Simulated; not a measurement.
# Timings for Hf2Br8: PBE and r²SCAN

Hf2Br8 has 10 atoms, and is taken here as neutral and with spin multiplicity 3, which need not be its ground state. A run at the r²SCAN-D4/def2-SVP level (320 basis functions) took 5.7 min, on 6 threads of an Intel Xeon at 2.5 GHz, building on an earlier run. Every run below took under ten minutes.

Neighbour distances: Hf–Hf 4.30 Å, Hf–Br 2.49 to 2.90 Å. Single points, run with an electronic-structure code. Settings: def2-SVP (320 functions); unrestricted; no search from other starts; core potential. Each run used 6 threads of an Intel Xeon at 2.5 GHz.
- PBE-D4: 1.9 min; energy −20684.25511 hartree
- r²SCAN-D4 (started from an earlier run): 5.7 min; energy −20687.28274 hartree

No cost ratio is given, since the runs differ in settings.

The r²SCAN-D4 run was launched with `dft run in.yaml --threads 6 --pin off --events-out ev --progress --plain --max-ram 7833MiB`.

Times are wall-clock times, each measured once on a shared host, where other jobs can slow it. The times of the program are those of a development build of December 2026. The results hold for the settings shown, and need not be converged.
